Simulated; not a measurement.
# What PBE and PBE0 cost for GePH6OCl

GePH6OCl has 10 atoms, and is taken here as neutral and with spin multiplicity 1. A geometry optimisation at the PBE0-D4/def2-SVP level (112 basis functions) finished in 35 s, on 4 threads of an Arm Neoverse V1.

Neighbour distances at the start include: Ge–Cl 2.20 Å, Ge–O 1.77 Å, Ge–H 1.52 to 1.54 Å, P–H 1.42 to 1.43 Å. No bond of normal length joins GeH3OCl and PH3, which come within 2.39 Å. Geometry optimisation, run with an electronic-structure code. Settings: def2-SVP (112 functions). PBE0-D4 took 35 s on 4 threads of an Arm Neoverse V1. Result: energy −2956.23351 hartree, dipole 2.69 D.

Neighbour distances at the start include: Ge–Cl 2.21 Å, Ge–O 1.79 Å, Ge–H 1.54 to 1.55 Å, P–H 1.43 to 1.44 Å. No bond of normal length joins GeH3OCl and PH3, which come within 1.99 Å. Geometry optimisation, run with an electronic-structure code. Settings: def2-SVP (112 functions). PBE took 33 s on 2 threads of an Intel Xeon 6975P-C (Granite Rapids). Result: energy −2956.09756 hartree, dipole 1.43 D.

The PBE0-D4 run was launched with `dft run input.yaml --threads 4 --pin off --max-ram 5120MiB --backend cpu --events-out ev --progress --plain --runs-dir out`.

Times are wall-clock times, each measured once on a shared host, where other jobs can slow it. The times of the program are those of a development build of December 2026. Unless noted, its times include a search for a lower state from other starts. The results hold for the settings shown, and need not be converged.
